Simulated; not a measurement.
How long does HSE06 take for ZnB32P32?

The system is a supercell of composition ZnB32P32 with a charge of +1 per cell. A run at the HSE06 level (65 atoms, 1×1×1 shifted k mesh) took 61 s, on one NVIDIA H100 GPU and 2 threads of an AMD EPYC 7R13 (Zen 3). Every run below took under five minutes.

Cell: 65 atoms, edges of 9.040 Å, angles of 90°, 11.37 Å³ per atom. Single point with forces, populations and analysis of states, computed with an electronic-structure code. Settings: plane waves to 420 eV with PAW; a 1×1×1 shifted k mesh; spin-polarised; symmetry off. HSE06 took 61 s on one NVIDIA H100 GPU and 2 threads of an AMD EPYC 7R13 (Zen 3). Result: largest force 0.095 eV/Å.

At one k point in this cell, the results of HSE06 may be off.

Starting cell: 65 atoms, edges of 9.040 Å, angles of 90°, 11.37 Å³ per atom. Its atoms' positions may differ from those above. Relaxation of the atoms, computed with an electronic-structure code. Further output: populations. Settings: plane waves to 420 eV with PAW; a 1×1×1 shifted k mesh; spin-polarised; symmetry off. PBEsol took 30 s on one NVIDIA H100 GPU and 2 threads of an AMD EPYC 7R13 (Zen 3). Result: gap 0.09 eV, net moment 0.98 μB.

A busy host probably lengthened the run of PBEsol.

The HSE06 run was launched with:
    dft run in.yaml --threads 2 --pin off --max-ram 30400MiB --runs-dir r --events-out ev --progress --plain --backend cuda --devices 0, --max-vram 18GiB

Each time is the wall time of a single run on a host shared with other jobs, which makes it rough. Other jobs may have used the GPU too. The times of the program are those of a development build of December 2026. With spin, its times can include a search for a lower state. Gaps lie between the cell's highest filled and lowest empty level on the k mesh. The results hold for the settings shown, and need not be converged.
